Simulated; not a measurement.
# C4H4B2F2 at 4 levels of theory: results, times and hardware

C4H4B2F2 (SMILES BC=CC#CB(F)F) has 12 atoms, and is taken here as neutral and with spin multiplicity 1. A run at the CCSD(T)/def2-SVP level (132 basis functions) needed 23 s, on 4 threads of an Arm Neoverse V1.

Neighbour distances include: B–F 1.32 Å, C–C 1.22 to 1.42 Å, B–C 1.52 to 1.54 Å, C–H 1.10 Å. Single points, run with an electronic-structure code. Hardware for each run: 4 threads of an Arm Neoverse V1.
- PBE0 (def2-SVPD, 198 functions; also forces): 4.5 s; energy −403.51146 hartree, HOMO–LUMO gap 5.01 eV, dipole 2.43 D
- MP2 (def2-TZVPP, 304 functions; 8 frozen orbitals): 6.6 s; energy −403.55030 hartree, correlation energy −1.28805 hartree
- CCSD(T) (def2-SVP, 132 functions; 8 frozen orbitals): 23 s; energy −402.89295 hartree, correlation energy −1.10647 hartree

No ratio to PBE0/def2-SVPD is drawn for MP2/def2-TZVPP or CCSD(T)/def2-SVP, since the runs differ in settings.

Another geometry was used too. Neighbour distances include: B–F 1.32 Å, C–C 1.21 to 1.40 Å, B–C 1.51 to 1.55 Å, C–H 1.08 to 1.09 Å. Single point, computed with an electronic-structure code. Settings: def2-SVP (132 functions); no search from other starts. r²SCAN-D4 took 1.4 s on 4 threads of an Arm Neoverse V1. Result: energy −403.72738 hartree.

The CCSD(T)/def2-SVP run was launched with `dft run input.yaml --threads 4 --pin off --max-ram 7830MiB --events-out events.jsonl --progress --plain --runs-dir runs`.

Each time is the wall time of a single run on a shared host, where other jobs can slow it. The program was a development build of December 2026, and later builds may differ in speed. Unless noted, its times include a search for a lower state from other starts. Results belong to these settings; their convergence is not shown here.
